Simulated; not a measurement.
# Al2BH5 at 6 levels of theory: results, times and hardware

Al2BH5 has 8 atoms, and is taken here as neutral and with spin multiplicity 1. A run at the CCSD(T)/def2-TZVPP level (185 basis functions) needed 25 s, on 2 threads of an Arm Neoverse V1.

Neighbour distances: Al–Al 2.59 Å, Al–B 2.10 Å, Al–H 1.60 Å, B–H 1.20 Å. Single points, run with an electronic-structure code. Settings: def2-TZVPP (185 functions). Each run used 2 threads of an Arm Neoverse V1.

| Method | Energy (hartree) | Correlation energy (hartree) | HOMO–LUMO gap (eV) | Wall time | Notes |
| --- | --- | --- | --- | --- | --- |
| PBE-D4 | −512.31877 | – | – | 2.1 s |  |
| r²SCAN-D4 | −512.56670 | – | – | 4.0 s |  |
| B3LYP-D4 | −512.71429 | – | – | 2.4 s |  |
| PBE0-D4 | −512.37717 | – | 4.14 | 2.6 s |  |
| ωB97M-V | −512.57698 | – | – | 10 s |  |
| CCSD(T) | −511.69526 | −0.31689 | – | 25 s | 11 frozen orbitals |

On like hardware and at like settings, r²SCAN-D4 took about 1.9 times as long as PBE-D4, ωB97M-V about 4.8 times and CCSD(T) about 12 times.

Neighbour distances at the start: Al–Al 2.57 Å, Al–B 2.11 Å, Al–H 1.58 to 1.59 Å, B–H 1.18 Å. Geometry optimisations, computed with an electronic-structure code.

| Method | Basis | Energy (hartree) | Dipole (D) | Wall time | Hardware | Notes |
| --- | --- | --- | --- | --- | --- | --- |
| r²SCAN-D4 | def2-mTZVP (78 functions) | −512.55347 | 0.25 | 77 s | 2 threads, Arm Neoverse V2 | unrestricted |
| PBE0-D4 | def2-TZVP (135 functions) | −512.37631 | 0.29 | 42 s | 2 threads, Intel Xeon Platinum 8488C (Sapphire Rapids) |  |

No cost ratio is given, since the runs differ in hardware and settings.

The CCSD(T)/def2-TZVPP run was launched with `dft run in.yaml --threads 2 --pin off --events-out ev --progress --plain --max-ram 4352MiB`.

Each time is the wall time of a single run on a host shared with other jobs, which makes it rough. The program was a development build of December 2026, and later builds may differ in speed. Unless noted, its times include a search for a lower state from other starts. The results hold for the settings shown, and need not be converged.
